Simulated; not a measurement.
# How long does HSE06 take for B16CP16?

The system is a supercell of composition B16CP16 with a charge of +1 per cell. A run at the HSE06 level (33 atoms, 1×1×1 shifted k mesh) needed 22 s, on one NVIDIA H100 GPU and 2 threads of an AMD EPYC 7R13 (Zen 3), building on an earlier run. Every run below took under a minute.

Cell: 33 atoms, edges of 7.878 Å, angles of 109.5°, 11.40 Å³ per atom. Single points with forces, computed with an electronic-structure code. Settings: a 1×1×1 shifted k mesh; spin-polarised; total moment held. Each run used one NVIDIA H100 GPU and 2 threads of an AMD EPYC 7R13 (Zen 3).

| Method | Basis | Gap (eV) | Largest force (eV/Å) | Net moment (μB) | Wall time | Notes |
| --- | --- | --- | --- | --- | --- | --- |
| PBE | PAW (an earlier set), 550 eV | 0.26 | 0.005 | 1.00 | 3.8 s |  |
| r²SCAN | PAW (an earlier set), 500 eV | 0.53 | 0.465 | 1.00 | 4.9 s |  |
| HSE06 | PAW (an earlier set), 420 eV | – | 0.502 | – | 22 s | started from an earlier run; also populations, field gradients and analysis of states |

No ratio to PBE is drawn for r²SCAN or HSE06, since the runs differ in settings. At one k point in this cell, the results of HSE06 may be off.

Each time is the wall time of a single run on a shared host, where other jobs can slow it. Other jobs may have used the GPU too. The program was a development build of December 2026, and later builds may differ in speed. With spin, its times can include a search for a lower state. Gaps lie between the cell's highest filled and lowest empty level on the k mesh. The 1×1×1 mesh is coarse, and a denser one would cost more. Results belong to these settings; their convergence is not shown here.
